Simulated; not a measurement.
# Timings for CH6OSiTe: PBE, CCSD(T) and more

CH6OSiTe (SMILES [SiH3]OC[TeH]) has 10 atoms, and is taken here as neutral and with spin multiplicity 1. A run at the CCSD(T)/def2-TZVPP level (238 basis functions) took 3.2 min, on 4 threads of an Arm Neoverse V1. Every run below took under five minutes.

Neighbour distances include: C–Te 2.18 Å, Si–O 1.65 Å, C–O 1.39 Å, Te–H 1.66 Å. Single points, computed with an electronic-structure code. Settings: core potential. Each one ran with 4 threads of an Arm Neoverse V1.

| Method | Basis | Energy (hartree) | Correlation energy (hartree) | HOMO–LUMO gap (eV) | Dipole (D) | Wall time | Notes |
| --- | --- | --- | --- | --- | --- | --- | --- |
| PBE-D4 | def2-TZVPP (238 functions) | −674.22957 | – | 3.72 | 0.84 | 2.5 s | also forces |
| r²SCAN-D4 | def2-TZVPP (238 functions) | −674.53814 | – | 4.17 | 0.92 | 5.5 s | also forces |
| PBE0-D4 | def2-TZVPP (238 functions) | −674.28309 | – | 5.57 | – | 3.0 s |  |
| ωB97M-V | def2-TZVPP (238 functions) | −674.41690 | – | 9.47 | 0.84 | 12 s | also forces |
| ωB97X-V | def2-TZVPP (238 functions) | −674.42335 | – | 9.78 | – | 8.5 s |  |
| B2PLYP | def2-TZVPP (238 functions) | −674.13554 | – | – | – | 6.0 s | 11 frozen orbitals |
| MP2 | def2-QZVPP (446 functions) | −673.45182 | −1.20685 | – | – | 21 s | 11 frozen orbitals |
| CCSD(T) | def2-TZVPP (238 functions) | −673.27941 | −1.05146 | – | – | 3.2 min | 11 frozen orbitals |

With matching settings and hardware, r²SCAN-D4/def2-TZVPP took about 2.2 times as long as PBE-D4/def2-TZVPP, and ωB97M-V/def2-TZVPP about 4.8 times. No ratio to PBE-D4/def2-TZVPP is drawn for the other higher levels, since the runs differ in settings.

The CCSD(T)/def2-TZVPP run was launched with `dft run in.yaml --threads 4 --pin off --events-out ev --progress --plain --max-ram 10444MiB`.

Times are wall-clock times, each measured once on a host shared with other jobs, which makes it rough. The times of the program are those of a development build of December 2026. Unless noted, its times include a search for a lower state from other starts. Results belong to these settings; their convergence is not shown here.
